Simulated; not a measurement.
# C3H2LiN at 2 levels of theory: results, times and hardware

C3H2LiN (SMILES [Li][C]#CN=C) has 7 atoms, and is taken here as neutral and with spin multiplicity 1. A run at the r²SCAN-D4/def2-SVP level (75 basis functions) needed 3.0 s, on 1 thread of an Arm Neoverse N1. Every run below took under ten seconds.

Neighbour distances: C–N 1.26 to 1.32 Å, C–C 1.22 Å, Li–C 1.84 Å, C–H 1.08 to 1.09 Å. Single points, computed with an electronic-structure code. Each run used 1 thread of an Arm Neoverse N1.

| Method | Basis | Energy (hartree) | Wall time | Notes |
| --- | --- | --- | --- | --- |
| r²SCAN-D4 | def2-SVP (75 functions) | −177.45514 | 3.0 s | no search from other starts |
| HF | STO-3G (27 functions) | −174.30227 | 0.22 s |  |

No cost ratio is given, since the runs differ in settings.

The r²SCAN-D4/def2-SVP run was launched with `dft run input.yaml --threads 1 --pin off --max-ram 2610MiB --events-out events.jsonl --progress --plain --runs-dir runs`.

Each time is the wall time of a single run on a shared host, where other jobs can slow it. The times of the program are those of a development build of December 2026. Unless noted, its times include a search for a lower state from other starts. Results belong to these settings; their convergence is not shown here.
